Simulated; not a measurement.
# How long does CCSD(T) take for BSiH3O2?

BSiH3O2 (SMILES B[Si](=O)O) has 7 atoms, and is taken here as neutral and with spin multiplicity 1. A run at the CCSD(T)/def2-TZVPP level (177 basis functions) took 16 s, on 2 threads of an Intel Xeon 6975P-C (Granite Rapids).

Neighbour distances: Si–O 1.52 to 1.62 Å, B–Si 1.99 Å, O–H 0.96 Å, B–H 1.19 Å. Single points, computed with an electronic-structure code. Settings: def2-TZVPP (177 functions). Each run used 2 threads of an Intel Xeon 6975P-C (Granite Rapids).

| Method | Energy (hartree) | Correlation energy (hartree) | HOMO–LUMO gap (eV) | Wall time | Notes |
| --- | --- | --- | --- | --- | --- |
| PBE-D4 | −466.36247 | – | – | 1.1 s |  |
| r²SCAN-D4 | −466.59230 | – | – | 1.9 s |  |
| B3LYP-D4 | −466.74504 | – | – | 1.4 s |  |
| PBE0-D4 | −466.38850 | – | 5.08 | 1.6 s |  |
| ωB97M-V | −466.63269 | – | – | 4.0 s |  |
| CCSD(T) | −465.93851 | −0.72968 | – | 16 s | 8 frozen orbitals |

With matching settings and hardware, r²SCAN-D4 took about 1.8 times as long as PBE-D4, ωB97M-V about 3.6 times and CCSD(T) about 14 times.

The CCSD(T) run was launched with `dft run in.yaml --threads 2 --pin off --events-out ev --progress --plain --max-ram 4352MiB`.

Times are wall-clock times, each measured once on a host shared with other jobs, which makes it rough. The times of the program are those of a development build of December 2026. Unless noted, its times include a search for a lower state from other starts. The results hold for the settings shown, and need not be converged.
